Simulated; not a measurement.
# The cost of calculations on C3H9MgNO

C3H9MgNO (SMILES CC(C)[O][Mg][NH2]) has 15 atoms, and is taken here as neutral and with spin multiplicity 1. A run at the CCSD(T)/def2-SVP level (133 basis functions) took 15 s, on 4 threads of an Intel Xeon Platinum 8488C (Sapphire Rapids).

Neighbour distances include: Mg–O 1.77 Å, Mg–N 1.88 Å, C–O 1.38 Å, C–C 1.52 Å. Single points, run with an electronic-structure code. Each run used 4 threads of an Intel Xeon Platinum 8488C (Sapphire Rapids).

| Method | Basis | Energy (hartree) | Correlation energy (hartree) | HOMO–LUMO gap (eV) | Dipole (D) | Wall time | Notes |
| --- | --- | --- | --- | --- | --- | --- | --- |
| LDA | def2-TZVPP (313 functions) | −446.88318 | – | 3.38 | – | 1.8 s |  |
| BLYP-D4 | def2-TZVPP (313 functions) | −449.87998 | – | 3.27 | – | 2.5 s |  |
| B97M-V | def2-TZVPP (313 functions) | −449.87903 | – | 3.64 | – | 9.0 s |  |
| r²SCAN-D4 | def2-TZVPP (313 functions) | −449.78791 | – | 4.09 | 0.64 | 4.5 s | also forces |
| CAM-B3LYP-D4 | def2-TZVPP (313 functions) | −449.84992 | – | 7.63 | – | 6.0 s |  |
| HSE06-D4 | def2-TZVPP (313 functions) | −449.54139 | – | 4.69 | – | 3.8 s |  |
| PBE0-D4 | def2-TZVPP (313 functions) | −449.56152 | – | 5.45 | – | 3.4 s |  |
| B2PLYP | def2-TZVPP (313 functions) | −449.68515 | – | – | – | 6.5 s | 6 frozen orbitals |
| MP2 | def2-TZVPP (313 functions) | −449.11235 | −1.18665 | – | – | 4.6 s | 6 frozen orbitals |
| RPA@PBE | def2-TZVPP (313 functions) | −449.76696 | −1.89857 | – | – | 12 s | 6 frozen orbitals |
| CCSD(T) | def2-SVP (133 functions) | −448.47891 | −0.90967 | – | – | 15 s | 6 frozen orbitals |

With matching settings and hardware, B2PLYP/def2-TZVPP took about 3.7 times as long as LDA/def2-TZVPP, MP2/def2-TZVPP about 2.6 times and RPA@PBE/def2-TZVPP about 6.8 times. No ratio to LDA/def2-TZVPP is drawn for r²SCAN-D4/def2-TZVPP or CCSD(T)/def2-SVP, since the runs differ in settings.

The CCSD(T)/def2-SVP run was launched with `dft run in.yaml --threads 4 --pin off --events-out ev --progress --plain --max-ram 11315MiB`.

Each time is the wall time of a single run on a host shared with other jobs, which makes it rough. The program was a development build of December 2026, and later builds may differ in speed. Unless noted, its times include a search for a lower state from other starts. Results belong to these settings; their convergence is not shown here.
